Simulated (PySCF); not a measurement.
# How long does B97-2 take for C8H12O2?

C8H12O2 (SMILES CC(=O)OC1=CCCCC1) has 22 atoms, and is taken here as neutral and with spin multiplicity 1. An NMR calculation at the B97-2/6-31G* level (164 basis functions) took 38 s in PySCF, on 1 thread of an Arm Neoverse V1. Every run below took under a minute.

Neighbour distances: C–O 1.20 to 1.40 Å, C–C 1.33 to 1.53 Å, C–H 1.08 to 1.10 Å. NMR calculations, run with PySCF 2.14.0 (with in-house routines). Settings: density fitting. Hardware for each run: 1 thread of an Arm Neoverse V1.
- OLYP (def2-SVP, 200 functions): 54 s; mean C shielding 124.6 ppm, mean H shielding 29.61 ppm, HOMO–LUMO gap 4.72 eV
- B97-2 (6-31G*, 164 functions; also field gradients and fields on a grid): 38 s; mean C shielding 128.8 ppm, mean H shielding 30.22 ppm, HOMO–LUMO gap 6.65 eV

No cost ratio is given, since the runs differ in settings.

Each time is the wall time of a single run on a host shared with other jobs, which makes it rough. The results hold for the settings shown, and need not be converged.
